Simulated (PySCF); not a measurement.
# C5H13BO: results and run times by method

C5H13BO (SMILES CB(C)OC(C)C) has 20 atoms, and is taken here as neutral and with spin multiplicity 1. An NMR calculation at the B3LYP/pcSseg-1 level (184 basis functions) finished in 30 s in PySCF, on 1 thread of an Arm Neoverse V1.

Neighbour distances include: C–O 1.42 Å, B–O 1.36 Å, C–C 1.52 Å, B–C 1.57 to 1.58 Å. NMR calculations, run with PySCF 2.14.0 (with in-house routines). Settings: pcSseg-1 (184 functions); density fitting. Each one ran with 1 thread of an Arm Neoverse V1.
- B3LYP: 30 s; mean C shielding 152.4 ppm, mean H shielding 30.35 ppm, HOMO–LUMO gap 8.27 eV
- PBE0 (also field gradients and fields on a grid): 52 s; mean C shielding 158.0 ppm, mean H shielding 30.23 ppm, HOMO–LUMO gap 8.72 eV

No ratio is drawn from the two times, since the runs differ in settings.

Each time is the wall time of a single run on a host shared with other jobs, which makes it rough. The results hold for the settings shown, and need not be converged.
